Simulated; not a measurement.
How long does r²SCAN take for Be2RuIr?

The system is a crystal of composition Be2RuIr. A relaxation of cell and atoms at the r²SCAN level (4 atoms, 14×14×14 k mesh) needed 43 s, on 1 thread of an Intel Xeon Platinum 8259CL (Cascade Lake).

Starting cell: 4 atoms, space group Fm-3m, edges of 3.933 Å, angles of 60°, 10.75 Å³ per atom. Relaxations of cell and atoms, computed with an electronic-structure code. Settings: a 14×14×14 k mesh; no spin polarisation.

Method  Basis        Relaxed volume (Å³/atom)  Gap (eV)  Wall time  Hardware
PBE     PAW, 420 eV  10.87                     none      19 s       1 thread, Arm Neoverse V2
r²SCAN  PAW, 500 eV  10.70                     none      43 s       1 thread, Intel Xeon Platinum 8259CL (Cascade Lake)

No ratio is drawn from the two times, since the runs differ in hardware and settings.

The r²SCAN run was launched with:
    dft run input.yaml --threads 1 --pin off --max-ram 2560MiB --backend cpu --events-out ev --progress --plain --runs-dir out

Times are wall-clock times, each measured once on a host shared with other jobs, which makes it rough. The times of the program are those of a development build of December 2026. The results hold for the settings shown, and need not be converged.
